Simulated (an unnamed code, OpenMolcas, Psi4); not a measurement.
SnNH4Cl: results and run times by method

SnNH4Cl has 7 atoms, and is taken here with a charge of +1 and with spin multiplicity 2. A run at the CCSD(T)/def2-SVP level (78 basis functions) needed 31 s in the unnamed code, on 1 thread of an AMD EPYC 9R45 (Zen 5). Every run below took under five minutes.

Neighbour distances: Sn–Cl 2.34 Å, Sn–N 2.00 Å, Sn–H 1.70 Å, N–H 1.01 Å. Single points, run with the unnamed code. Settings: def2-SVP (78 functions); unrestricted; core potential. Each run used 1 thread of an AMD EPYC 9R45 (Zen 5).

Method    Energy (hartree)  Correlation energy (hartree)  Wall time  Notes
PBE       −730.87513        –                             11 s
SVWN5     −728.84079        –                             6.3 s
r²SCAN    −731.15732        –                             35 s
HF        −729.15303        –                             2.9 s
B3LYP     −731.22142        –                             22 s
HSE06     −730.91077        –                             14 s
PBE0      −730.92303        –                             12 s
PBE-QIDH  −730.52184        –                             20 s       10 frozen orbitals
MP2       −729.52937        −0.37633                      3.9 s      10 frozen orbitals
RPA@PBE0  −729.72734        −0.60544                      23 s       10 frozen orbitals
CCSD(T)   −729.58555        −0.43252                      31 s       10 frozen orbitals

No ratio to PBE is drawn for the higher levels, because of different settings or searches for a lower state. MP2 gives 87 % of the correlation energy of CCSD(T).

The geometry is the same as above. Single points, computed with Psi4 1.11. Settings: def2-SVP (78 functions); unrestricted; core potential.

Method  Energy (hartree)  Correlation energy (hartree)  Hardware                                       Notes
SVWN5   −728.84079        –                             1 thread, Intel Xeon 6975P-C (Granite Rapids)  also forces
r²SCAN  −731.15738        –                             1 thread, Intel Xeon 6975P-C (Granite Rapids)  also forces
B3LYP   −731.22139        –                             1 thread, AMD EPYC 9R45 (Zen 5)                also forces
B2PLYP  −730.61143        –                             1 thread, Intel Xeon 6975P-C (Granite Rapids)  10 frozen orbitals; density fitting for correlation
MP3     −729.56693        −0.41389                      1 thread, Intel Xeon 6975P-C (Granite Rapids)  10 frozen orbitals
CCSD    −729.57561        −0.42258                      1 thread, Intel Xeon 6975P-C (Granite Rapids)  10 frozen orbitals

The geometry is the same as above. Single points, computed with OpenMolcas 26.06. Settings: def2-SVP (78 functions); core potential. Each run used 1 thread of an AMD EPYC 7R43 (Zen 3).

Method   Energy (hartree)  Notes
PBE      −730.87419        unrestricted
r²SCAN   −731.15713        unrestricted
HF       −729.15303        unrestricted
PBE0     −730.92303        unrestricted
CCSD(T)  −729.58553        10 frozen orbitals; restricted open-shell

The CCSD(T) (unnamed code) run was launched with:
    dft run input.yaml --threads 1 --pin off --max-ram 3480MiB --events-out events.jsonl --progress --plain --runs-dir runs

Each time is the wall time of a single run on a host shared with other jobs, which makes it rough. The times of the unnamed code are those of a development build of December 2026. Unless noted, its times include a search for a lower state from other starts. The results hold for the settings shown, and need not be converged.
